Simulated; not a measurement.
# Cu2O: results and run times by method

Cu2O has 3 atoms, and is taken here as neutral and with spin multiplicity 5, which need not be its ground state. A run at the CCSD(T)/def2-TZVPP level (159 basis functions) took 59 s, on 2 threads of an Arm Neoverse V1, building on an earlier run. Every run below took under five minutes.

Neighbour distances: Cu–Cu 2.58 Å, Cu–O 1.81 Å. Single points, computed with an electronic-structure code. Settings: unrestricted; no search from other starts; started from an earlier run. Each one ran with 2 threads of an Arm Neoverse V1.

| Method | Basis | Energy (hartree) | Correlation energy (hartree) | Wall time | Notes |
| --- | --- | --- | --- | --- | --- |
| BLYP-D4 | def2-TZVP (121 functions) | −3356.36887 | – | 3.8 s |  |
| PBE-D4 | def2-TZVP (121 functions) | −3355.61154 | – | 3.5 s |  |
| r²SCAN-D4 | def2-TZVP (121 functions) | −3356.11160 | – | 9.0 s |  |
| HF | def2-TZVP (121 functions) | −3352.70306 | – | 9.5 s |  |
| LC-ωPBE | def2-TZVP (121 functions) | −3355.65237 | – | 14 s |  |
| r²SCAN0-D4 | def2-TZVP (121 functions) | −3355.96777 | – | 22 s |  |
| ωB97X-V | def2-TZVP (121 functions) | −3355.76810 | – | 27 s |  |
| B2PLYP | def2-TZVP (121 functions) | −3355.45217 | – | 29 s | 19 frozen orbitals |
| MP2 | def2-TZVP (121 functions) | −3353.59793 | −0.89486 | 10 s | 19 frozen orbitals |
| RPA@PBE | def2-TZVP (121 functions) | −3353.91624 | −1.48102 | 6.0 s | 19 frozen orbitals |
| CCSD(T) | def2-TZVPP (159 functions) | −3353.74104 | −1.02736 | 59 s | 19 frozen orbitals |

No ratio to PBE-D4/def2-TZVP is drawn for the higher levels, because of different settings or a start from an earlier run. The T1 diagnostic reaches 0.056, so coupled cluster is less dependable here than usual.

The CCSD(T)/def2-TZVPP run was launched with `dft run in.yaml --threads 2 --pin off --events-out ev --progress --plain --max-ram 4352MiB`.

Times are wall-clock times, each measured once on a host shared with other jobs, which makes it rough. The program was a development build of December 2026, and later builds may differ in speed. Results belong to these settings; their convergence is not shown here.
